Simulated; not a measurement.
# How long does r²SCAN take for C2H2OSn?

C2H2OSn has 6 atoms, and is taken here with a charge of +1 and with spin multiplicity 2. A run at the r²SCAN-D4/def2-SVP level (78 basis functions) took 5.4 s, on 1 thread of an Arm Neoverse V1. Every run below took under ten seconds.

Neighbour distances include: Sn–C 2.31 to 2.68 Å, C–O 1.26 Å, C–C 1.27 Å, O–H 0.98 Å. Single points, run with an electronic-structure code. Settings: unrestricted. Each run used 1 thread of an Arm Neoverse V1.
- r²SCAN-D4 (def2-SVP, 78 functions; no search from other starts; core potential): 5.4 s; energy −366.46429 hartree
- HF (STO-3G, 44 functions): 4.5 s; energy −6112.80260 hartree

No ratio is drawn from the two times, since the runs differ in settings.

The r²SCAN-D4/def2-SVP run was launched with `dft run input.yaml --threads 1 --pin off --max-ram 2610MiB --events-out events.jsonl --progress --plain --runs-dir runs`.

Times are wall-clock times, each measured once on a host shared with other jobs, which makes it rough. The program was a development build of December 2026, and later builds may differ in speed. Unless noted, its times include a search for a lower state from other starts. Results belong to these settings; their convergence is not shown here.
